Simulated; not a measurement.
# SiNH3BrCl at 12 levels of theory: results, times and hardware

SiNH3BrCl has 7 atoms, and is taken here as neutral and with spin multiplicity 1. A run at the CCSD(T)/def2-TZVPP level (205 basis functions) needed 57 s, on 4 threads of an Arm Neoverse V2. Every run below took under a minute.

Neighbour distances include: Si–Br 2.21 Å, Si–Cl 2.06 Å, Si–N 1.69 Å, Si–H 1.47 Å. The geometry need not be a minimum. Single points, computed with an electronic-structure code. Each run used 4 threads of an Arm Neoverse V2.

| Method | Basis | Energy (hartree) | Correlation energy (hartree) | HOMO–LUMO gap (eV) | Wall time | Notes |
| --- | --- | --- | --- | --- | --- | --- |
| LDA | def2-TZVPP (205 functions) | −3373.92814 | – | – | 0.85 s |  |
| PBE-D4 | def2-TZVPP (205 functions) | −3379.80461 | – | – | 1.4 s |  |
| B97M-V | def2-TZVPP (205 functions) | −3379.92785 | – | – | 6.0 s |  |
| r²SCAN-D4 | def2-TZVPP (205 functions) | −3380.49422 | – | – | 2.9 s |  |
| HF | STO-3G (44 functions) | −3340.45788 | – | – | 0.15 s |  |
| B3LYP-D4 | def2-TZVPP (205 functions) | −3380.66715 | – | – | 1.9 s |  |
| PBE0-D4 | def2-TZVPP (205 functions) | −3379.96461 | – | 8.32 | 2.1 s |  |
| ωB97M-V | def2-TZVPP (205 functions) | −3380.38664 | – | – | 6.0 s |  |
| B2PLYP | def2-TZVPP (205 functions) | −3379.91665 | – | – | 3.3 s | 20 frozen orbitals |
| MP2 | def2-QZVPP (376 functions) | −3378.47321 | −1.16056 | – | 11 s | 20 frozen orbitals |
| RPA@PBE | def2-TZVPP (205 functions) | −3378.44982 | −1.26398 | – | 2.8 s | 20 frozen orbitals |
| CCSD(T) | def2-TZVPP (205 functions) | −3378.10189 | −0.86348 | – | 57 s | 20 frozen orbitals |

On like hardware and at like settings, B2PLYP/def2-TZVPP took about 2.4 times as long as PBE-D4/def2-TZVPP, RPA@PBE/def2-TZVPP about 2.0 times and CCSD(T)/def2-TZVPP about 42 times. No ratio to PBE-D4/def2-TZVPP is drawn for MP2/def2-QZVPP, since the runs differ in settings.

The CCSD(T)/def2-TZVPP run was launched with `dft run in.yaml --threads 4 --pin off --events-out ev --progress --plain --max-ram 9574MiB`.

Times are wall-clock times, each measured once on a shared host, where other jobs can slow it. The times of the program are those of a development build of December 2026. Unless noted, its times include a search for a lower state from other starts. The results hold for the settings shown, and need not be converged.
